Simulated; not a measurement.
# How long does CCSD(T) take for C2H5F2InO?

C2H5F2InO has 11 atoms, and is taken here as neutral and with spin multiplicity 1. A run at the CCSD(T)/def2-SVP level (121 basis functions) finished in 38 s, on 2 threads of an Arm Neoverse V2. Every run below took under a minute.

Neighbour distances include: In–F 1.96 Å, In–O 2.39 Å, In–C 2.17 Å, C–O 1.44 Å. Single points, run with an electronic-structure code. Settings: core potential. Hardware for each run: 2 threads of an Arm Neoverse V2.
- PBE0 (def2-SVPD, 181 functions; also forces): 7.8 s; energy −543.71421 hartree, HOMO–LUMO gap 7.27 eV, dipole 6.52 D
- MP2 (def2-TZVPP, 275 functions; 9 frozen orbitals): 12 s; energy −543.18585 hartree, correlation energy −1.37569 hartree
- CCSD(T) (def2-SVP, 121 functions; 9 frozen orbitals): 38 s; energy −542.35495 hartree, correlation energy −0.98973 hartree

No ratio to PBE0/def2-SVPD is drawn for MP2/def2-TZVPP or CCSD(T)/def2-SVP, since the runs differ in settings.

The CCSD(T)/def2-SVP run was launched with `dft run input.yaml --threads 2 --pin off --max-ram 5220MiB --events-out events.jsonl --progress --plain --runs-dir runs`.

Each time is the wall time of a single run on a host shared with other jobs, which makes it rough. The times of the program are those of a development build of December 2026. Unless noted, its times include a search for a lower state from other starts. The results hold for the settings shown, and need not be converged.
